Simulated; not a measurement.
# The cost of calculations on C4H10BNO

C4H10BNO has 17 atoms, and is taken here with a charge of +1 and with spin multiplicity 2. A run at the CAM-B3LYP-D3(BJ)/def2-mTZVP level (168 basis functions) finished in 5.5 s, on 4 threads of an Arm Neoverse V2. Every run below took under a minute.

Neighbour distances include: C–N 1.15 Å, B–O 1.37 Å, C–C 1.45 Å, B–C 1.57 Å. No bond of normal length joins C2H3N and C2H7BO, which come within 2.52 Å. Single points, run with an electronic-structure code. Settings: unrestricted. Hardware for each run: 4 threads of an Arm Neoverse V2.

| Method | Basis | Energy (hartree) | Wall time | Notes |
| --- | --- | --- | --- | --- |
| SVWN5 | def2-TZVP (277 functions) | −310.31454 | 15 s |  |
| CAM-B3LYP-D3(BJ) | def2-mTZVP (168 functions) | −312.88158 | 5.5 s | no search from other starts |

No ratio is drawn from the two times, since the runs differ in settings.

The CAM-B3LYP-D3(BJ)/def2-mTZVP run was launched with `dft run in.yaml --threads 4 --pin off --events-out ev --progress --plain --max-ram 11315MiB`.

Times are wall-clock times, each measured once on a host shared with other jobs, which makes it rough. The program was a development build of December 2026, and later builds may differ in speed. Unless noted, its times include a search for a lower state from other starts. Results belong to these settings; their convergence is not shown here.
